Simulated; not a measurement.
How long does CCSD(T) take for CH8BNOSi?

CH8BNOSi (SMILES B[SiH2]C(N)O) has 13 atoms, and is taken here as neutral and with spin multiplicity 1. A run at the CCSD(T)/def2-TZVPP level (278 basis functions) took 3.7 min, on 4 threads of an Arm Neoverse V1. Every run below took under five minutes.

Neighbour distances include: Si–C 1.91 Å, B–Si 2.01 Å, C–O 1.43 Å, C–N 1.43 Å. Single points, computed with an electronic-structure code. Each one ran with 4 threads of an Arm Neoverse V1.

Method     Basis                       Energy (hartree)  Correlation energy (hartree)  HOMO–LUMO gap (eV)  Dipole (D)  Wall time  Notes
PBE-D4     def2-TZVPP (278 functions)  −486.87102        –                             1.96                2.23        3.1 s      also forces
r²SCAN-D4  def2-TZVPP (278 functions)  −487.12538        –                             2.55                2.32        5.5 s      also forces
B3LYP-D4   def2-TZVPP (278 functions)  −487.31285        –                             3.97                2.40        5.5 s      also forces
PBE0-D4    def2-TZVPP (278 functions)  −486.91717        –                             4.37                –           3.3 s
ωB97X-V    def2-TZVPP (278 functions)  −487.16096        –                             9.03                –           8.0 s
B2PLYP     def2-TZVPP (278 functions)  −486.98175        –                             –                   –           6.5 s      9 frozen orbitals
MP2        def2-QZVPP (538 functions)  −486.41710        −0.91311                      –                   –           29 s       9 frozen orbitals
CCSD(T)    def2-TZVPP (278 functions)  −486.42379        −0.93824                      –                   –           3.7 min    9 frozen orbitals

On like hardware and at like settings, r²SCAN-D4/def2-TZVPP took about 1.8 times as long as PBE-D4/def2-TZVPP, and B3LYP-D4/def2-TZVPP about 1.8 times. No ratio to PBE-D4/def2-TZVPP is drawn for the other higher levels, since the runs differ in settings.

The CCSD(T)/def2-TZVPP run was launched with:
    dft run in.yaml --threads 4 --pin off --events-out ev --progress --plain --max-ram 10444MiB

Each time is the wall time of a single run on a shared host, where other jobs can slow it. The program was a development build of December 2026, and later builds may differ in speed. Unless noted, its times include a search for a lower state from other starts. Results belong to these settings; their convergence is not shown here.
